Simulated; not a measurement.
# What HF and r²SCAN cost for C2H4AlGe

C2H4AlGe has 8 atoms, and is taken here as neutral and with spin multiplicity 2. A run at the r²SCAN-D4/def2-SVP level (98 basis functions) finished in 6.6 s, on 2 threads of an Intel Xeon at 2.5 GHz (Skylake/Cascade Lake).

Neighbour distances include: Al–Ge 2.68 Å, Ge–C 2.13 to 2.21 Å, Al–C 2.04 Å, C–C 1.27 Å. Single points, computed with an electronic-structure code. Settings: unrestricted. Each one ran with 2 threads of an Intel Xeon at 2.5 GHz (Skylake/Cascade Lake).

| Method | Basis | Energy (hartree) | Wall time | Notes |
| --- | --- | --- | --- | --- |
| r²SCAN-D4 | def2-SVP (98 functions) | −2397.45431 | 6.6 s | no search from other starts |
| HF | STO-3G (41 functions) | −2367.71775 | 1.3 s |  |

No cost ratio is given, since the runs differ in settings. ⟨S²⟩ of the unrestricted determinant reaches 1.00, against 0.75 for a pure spin state.

The r²SCAN-D4/def2-SVP run was launched with `dft run input.yaml --threads 2 --pin off --max-ram 4350MiB --events-out events.jsonl --progress --plain --runs-dir runs`.

Times are wall-clock times, each measured once on a host shared with other jobs, which makes it rough. The times of the program are those of a development build of December 2026. Unless noted, its times include a search for a lower state from other starts. The results hold for the settings shown, and need not be converged.
